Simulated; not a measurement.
# How long does r²SCAN take for LiAlGeSiH2?

LiAlGeSiH2 has 6 atoms, and is taken here as neutral and with spin multiplicity 1. A run at the r²SCAN-D4/def2-SVP level (87 basis functions) took 2.1 s, on 2 threads of an Arm Neoverse V1. Every run below took under ten seconds.

Neighbour distances include: Ge–Si 2.28 Å, Li–Ge 2.83 Å, Al–Si 2.43 Å, Li–Si 2.68 Å. No bond of normal length joins LiAlGeSiH and H, which come within 2.16 Å. Single points, run with an electronic-structure code. Hardware for each run: 2 threads of an Arm Neoverse V1.

| Method | Basis | Energy (hartree) | Wall time | Notes |
| --- | --- | --- | --- | --- |
| r²SCAN-D4 | def2-SVP (87 functions) | −2617.00200 | 2.1 s | no search from other starts |
| HF | STO-3G (43 functions) | −2584.68974 | 0.32 s |  |

No ratio is drawn from the two times, since the runs differ in settings.

The r²SCAN-D4/def2-SVP run was launched with `dft run input.yaml --threads 2 --pin off --max-ram 4350MiB --events-out events.jsonl --progress --plain --runs-dir runs`.

Times are wall-clock times, each measured once on a host shared with other jobs, which makes it rough. The program was a development build of December 2026, and later builds may differ in speed. Unless noted, its times include a search for a lower state from other starts. The results hold for the settings shown, and need not be converged.
